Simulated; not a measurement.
# GeHBr3 at 3 levels of theory: results, times and hardware

GeHBr3 has 5 atoms, and is taken here with a charge of +1 and with spin multiplicity 2. A run at the PBE0-D4/def2-TZVP level (198 basis functions) needed 26 s, on 4 threads of an Intel Xeon at 2.5 GHz, building on an earlier run.

Neighbour distances: Ge–Br 2.29 Å, Ge–H 1.53 Å. Single points, run with an electronic-structure code. Settings: def2-TZVP (198 functions); unrestricted; no search from other starts; started from an earlier run. Each one ran with 4 threads of an Intel Xeon at 2.5 GHz.
- PBE-D4: 11 s; energy −9798.37099 hartree
- r²SCAN-D4: 24 s; energy −9799.77903 hartree
- PBE0-D4: 26 s; energy −9798.67401 hartree

No ratio to PBE-D4 is drawn for r²SCAN-D4 or PBE0-D4, because of a start from an earlier run.

The PBE0-D4 run was launched with `dft run in.yaml --threads 4 --pin off --events-out ev --progress --plain --max-ram 3916MiB`.

Each time is the wall time of a single run on a host shared with other jobs, which makes it rough. The program was a development build of December 2026, and later builds may differ in speed. Results belong to these settings; their convergence is not shown here.
